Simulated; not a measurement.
# Na4Li3: results and run times by method

Na4Li3 has 7 atoms, and is taken here as neutral and with spin multiplicity 2. A run at the CCSD(T)/def2-SVPD level (108 basis functions) needed 80 s, on 4 threads of an Arm Neoverse V2, building on an earlier run.

Neighbour distances: Na–Na 3.42 to 4.02 Å, Na–Li 3.19 to 3.57 Å, Li–Li 2.93 to 3.04 Å. Single points, computed with an electronic-structure code. Settings: unrestricted; no search from other starts; started from an earlier run. Hardware for each run: 4 threads of an Arm Neoverse V2.

| Method | Basis | Energy (hartree) | Correlation energy (hartree) | Wall time | Notes |
| --- | --- | --- | --- | --- | --- |
| PBE | def2-TZVPD (191 functions) | −671.21292 | – | 13 s |  |
| r²SCAN | def2-TZVPD (191 functions) | −671.59039 | – | 38 s |  |
| PBE0 | def2-TZVPD (191 functions) | −671.27753 | – | 20 s |  |
| CCSD(T) | def2-SVPD (108 functions) | −669.63098 | −0.13000 | 80 s | 4 frozen orbitals |

No ratio to PBE/def2-TZVPD is drawn for r²SCAN/def2-TZVPD, PBE0/def2-TZVPD or CCSD(T)/def2-SVPD, because of different settings or a start from an earlier run. ⟨S²⟩ of the unrestricted determinant reaches 1.81, against 0.75 for a pure spin state. The T1 diagnostic reaches 0.060, so coupled cluster is less dependable here than usual.

The CCSD(T)/def2-SVPD run was launched with `dft run in.yaml --threads 4 --pin off --events-out ev --progress --plain --max-ram 3916MiB`.

Times are wall-clock times, each measured once on a shared host, where other jobs can slow it. The program was a development build of December 2026, and later builds may differ in speed. Results belong to these settings; their convergence is not shown here.
